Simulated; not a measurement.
# What PBE and CCSD(T) cost for AlBO

AlBO has 3 atoms, and is taken here with a charge of +1 and with spin multiplicity 2. A run at the CCSD(T)/def2-QZVPP level (184 basis functions) took 31 s, on 4 threads of an Arm Neoverse V1. Every run below took under a minute.

Neighbour distances: Al–B 2.25 Å, B–O 1.21 Å. Single points, run with an electronic-structure code. Settings: unrestricted.

| Method | Basis | Energy (hartree) | Correlation energy (hartree) | Wall time | Hardware | Notes |
| --- | --- | --- | --- | --- | --- | --- |
| BLYP | def2-QZVPP (184 functions) | −342.25037 | – | 20 s | 1 thread, Arm Neoverse V1 |  |
| PBE | def2-QZVPP (184 functions) | −341.99567 | – | 10 s | 1 thread, Arm Neoverse V1 |  |
| B97M-V | def2-QZVPP (184 functions) | −342.16879 | – | 32 s | 1 thread, Arm Neoverse V1 |  |
| r²SCAN | def2-QZVPP (184 functions) | −342.15950 | – | 20 s | 1 thread, Arm Neoverse V1 |  |
| HF | def2-QZVPP (184 functions) | −341.24101 | – | 12 s | 1 thread, Arm Neoverse V1 |  |
| B3LYP | def2-QZVPP (184 functions) | −342.26817 | – | 13 s | 1 thread, Arm Neoverse V1 |  |
| PBE0 | def2-QZVPP (184 functions) | −342.00908 | – | 6.5 s | 1 thread, Arm Neoverse V1 |  |
| ωB97M-V | def2-QZVPP (184 functions) | −342.20225 | – | 18 s | 1 thread, Arm Neoverse V1 |  |
| B2PLYP | def2-QZVPP (184 functions) | −342.06944 | – | 12 s | 1 thread, Arm Neoverse V1 | 7 frozen orbitals |
| RPA@PBE | cc-pVDZ (46 functions) | −341.62646 | −0.45825 | 2.4 s | 1 thread, AMD EPYC 7R13 (Zen 3) | 7 frozen orbitals |
| CCSD(T) | def2-QZVPP (184 functions) | −341.63224 | −0.39122 | 31 s | 4 threads, Arm Neoverse V1 | 7 frozen orbitals |
| CCSDT(Q) | cc-pVDZ (46 functions) | −341.50548 | −0.30849 | 15 s | 1 × NVIDIA H100 + 2 threads, AMD EPYC 7R13 (Zen 3) | 7 frozen orbitals |

No ratio to PBE/def2-QZVPP is drawn for the higher levels, because of different hardware or settings or searches for a lower state. A busy host probably lengthened the run of CCSDT(Q)/cc-pVDZ.

The CCSD(T)/def2-QZVPP run was launched with `dft run in.yaml --threads 4 --pin off --events-out ev --progress --plain --max-ram 9574MiB`.

Each time is the wall time of a single run on a shared host, where other jobs can slow it. Other jobs may have used the GPU too. The program was a development build of December 2026, and later builds may differ in speed. Unless noted, its times include a search for a lower state from other starts. The results hold for the settings shown, and need not be converged.
